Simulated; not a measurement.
C3H6S: results and run times by method

C3H6S (SMILES CC=CS) has 10 atoms, and is taken here as neutral and with spin multiplicity 1. A run at the CCSD(T)/def2-TZVPP level (219 basis functions) took 97 s, on 2 threads of an Arm Neoverse V2. Every run below took under five minutes.

Neighbour distances: C–S 1.75 Å, C–C 1.33 to 1.49 Å, S–H 1.34 Å, C–H 1.09 Å. Single points, computed with an electronic-structure code. Hardware for each run: 2 threads of an Arm Neoverse V2.

Method     Basis                       Energy (hartree)  Correlation energy (hartree)  HOMO–LUMO gap (eV)  Dipole (D)  Wall time  Notes
BLYP-D4    def2-TZVPP (219 functions)  −516.10607        –                             4.43                –           2.3 s
revPBE-D4  def2-TZVPP (219 functions)  −516.07267        –                             4.48                –           2.3 s
B97M-V     def2-TZVPP (219 functions)  −516.05831        –                             4.96                –           11 s
r²SCAN-D4  def2-TZVPP (219 functions)  −516.05469        –                             4.84                1.31        5.5 s      also forces
HSE06-D4   def2-TZVPP (219 functions)  −515.85964        –                             5.72                –           3.3 s
LC-ωPBE    def2-TZVPP (219 functions)  −515.96089        –                             11.36               –           2.7 s
PBE0-D4    def2-TZVPP (219 functions)  −515.87475        –                             6.50                –           2.8 s
PBE-QIDH   def2-TZVPP (219 functions)  −515.76427        –                             –                   –           6.0 s      8 frozen orbitals
MP2        def2-QZVPP (421 functions)  −515.40482        −0.72723                      –                   –           25 s       8 frozen orbitals
RPA@PBE    def2-TZVPP (219 functions)  −515.76387        −1.14586                      –                   –           6.0 s      8 frozen orbitals
CCSD(T)    def2-TZVPP (219 functions)  −515.41865        −0.75781                      –                   –           97 s       8 frozen orbitals

On like hardware and at like settings, PBE-QIDH/def2-TZVPP took about 2.7 times as long as BLYP-D4/def2-TZVPP, RPA@PBE/def2-TZVPP about 2.7 times and CCSD(T)/def2-TZVPP about 43 times. No ratio to BLYP-D4/def2-TZVPP is drawn for r²SCAN-D4/def2-TZVPP or MP2/def2-QZVPP, since the runs differ in settings.

The CCSD(T)/def2-TZVPP run was launched with:
    dft run in.yaml --threads 2 --pin off --events-out ev --progress --plain --max-ram 4352MiB

Times are wall-clock times, each measured once on a host shared with other jobs, which makes it rough. The program was a development build of December 2026, and later builds may differ in speed. Unless noted, its times include a search for a lower state from other starts. The results hold for the settings shown, and need not be converged.
